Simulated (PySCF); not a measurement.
# The cost of calculations on C7H7F3Se

C7H7F3Se (SMILES CCc1cc[se]c1C(F)(F)F) has 18 atoms, and is taken here as neutral and with spin multiplicity 1. An NMR calculation at the PBE0/pcSseg-1 level (246 basis functions) needed 79 s in PySCF, on 1 thread of an Intel Xeon at 2.8 GHz. Every run below took under five minutes.

Neighbour distances: C–Se 1.85 to 1.86 Å, C–F 1.34 to 1.35 Å, C–C 1.36 to 1.52 Å, C–H 1.07 to 1.09 Å. NMR calculation, computed with PySCF 2.14.0 (with in-house routines). Settings: pcSseg-1 (246 functions); density fitting; continuum solvent, benzene. PBE0 took 79 s on 1 thread of an Intel Xeon at 2.8 GHz. Result: mean C shielding 79.8 ppm, mean H shielding 27.96 ppm, HOMO–LUMO gap 5.89 eV.

Another geometry was used too. Neighbour distances: C–Se 1.85 to 1.86 Å, C–F 1.34 to 1.35 Å, C–C 1.35 to 1.53 Å, C–H 1.08 to 1.09 Å. Single point, run with PySCF 2.14.0 (with in-house routines). Settings: def2-SVP (207 functions); density fitting; continuum solvent, dimethylsulfoxide. OPBE took 23 s on 1 thread of an Intel Xeon at 2.8 GHz. Result: energy −2971.76137 hartree, HOMO–LUMO gap 4.22 eV, dipole 3.10 D.

Times are wall-clock times, each measured once on a host shared with other jobs, which makes it rough. The results hold for the settings shown, and need not be converged.
